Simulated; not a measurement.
# Si4O5: results and run times by method

Si4O5 has 9 atoms, and is taken here as neutral and with spin multiplicity 3, which need not be its ground state. A run at the B3LYP-D4/def2-TZVPD level (372 basis functions) needed 89 s, on 4 threads of an Arm Neoverse V1, building on an earlier run. Every run below took under five minutes.

Neighbour distances: Si–Si 2.59 to 2.69 Å, Si–O 1.57 to 1.75 Å. Single points, run with an electronic-structure code. Settings: def2-TZVPD (372 functions); unrestricted; no search from other starts. Each run used 4 threads of an Arm Neoverse V1.

| Method | Energy (hartree) | Wall time | Notes |
| --- | --- | --- | --- |
| PBE-D4 | −1533.53373 | 22 s | started from an earlier run |
| B3LYP-D4 | −1534.53833 | 89 s | started from an earlier run |
| PBE0-D4 | −1533.57828 | 81 s |  |

No ratio to PBE-D4 is drawn for B3LYP-D4 or PBE0-D4, because of different settings or a start from an earlier run.

The B3LYP-D4 run was launched with `dft run in.yaml --threads 4 --pin off --events-out ev --progress --plain --max-ram 6963MiB`.

Times are wall-clock times, each measured once on a shared host, where other jobs can slow it. The program was a development build of December 2026, and later builds may differ in speed. Results belong to these settings; their convergence is not shown here.
